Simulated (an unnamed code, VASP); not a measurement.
# The cost of calculations on YNiSi3

The system is a crystal of composition YNiSi3. A relaxation at fixed volume at the r²SCAN level (10 atoms, 10×10×8 k mesh) needed 4.9 min in the unnamed code, on 4 threads of an Arm Neoverse V1.

Starting cell: 10 atoms, space group Cmmm, edges of 10.706, 10.706 and 3.970 Å, angles of 90°, 90° and 158.8°, 16.44 Å³ per atom. Relaxation at fixed volume, run with the unnamed code. Settings: plane waves to 500 eV with PAW; a 10×10×8 k mesh; no spin polarisation. r²SCAN took 4.9 min on 4 threads of an Arm Neoverse V1. Result: no gap.

Another cell: 10 atoms, space group Cmmm, edges of 10.613, 10.613 and 3.916 Å, angles of 90°, 90° and 158.8°, 15.95 Å³ per atom. Single point with forces and stress, computed with VASP 6.6.1. Settings: plane waves to 600 eV with PAW (Ni, Si, Y_sv); a 10×10×10 k mesh; no spin polarisation; PBEsol. Result: no gap, pressure 0.1 GPa, largest force 0.017 eV/Å.

The r²SCAN run was launched with `dft run input.yaml --threads 4 --pin off --max-ram 10240MiB --backend cpu --events-out ev --progress --plain --runs-dir out`.

Each time is the wall time of a single run on a host shared with other jobs, which makes it rough. The unnamed code was a development build of December 2026, and later builds may differ in speed. The results hold for the settings shown, and need not be converged.
